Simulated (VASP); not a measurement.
The cost of calculations on AlPF2

The system is a slab of composition AlPF2. A run at the r²SCAN level (4 atoms, 9×9×1 k mesh) needed 8.9 min in VASP, with 1 MPI rank on an Intel Xeon. Every run below took under ten minutes.

Cell: 4 atoms, edges of 3.973, 3.973 and 32.000 Å, angles of 90°, 90° and 120°. Single points with forces, stress and fields on a grid, computed with VASP 6.6.1. Settings: a 9×9×1 k mesh; no spin polarisation.

Method      Basis                   Gap (eV)  Largest force (eV/Å)  Wall time  Hardware
PBE-D3(BJ)  PAW (Al, F, P), 520 eV  1.37      0.143                 4.2 min    1 MPI rank, Intel Xeon Platinum 8488C (Sapphire Rapids)
r²SCAN      PAW (Al, F, P), 580 eV  1.70      0.432                 8.9 min    1 MPI rank, Intel Xeon

No cost ratio is given, since the runs differ in hardware and settings. The time of r²SCAN includes a first step with PBE, which took 2.2 min.

Each step of the r²SCAN run was launched with:
    mpirun -np 1 vasp_std > vasp.out

Times are wall-clock times, each measured once on a shared host, where other jobs can slow it. Gaps lie between the cell's highest filled and lowest empty level on the k mesh. Results belong to these settings; their convergence is not shown here.
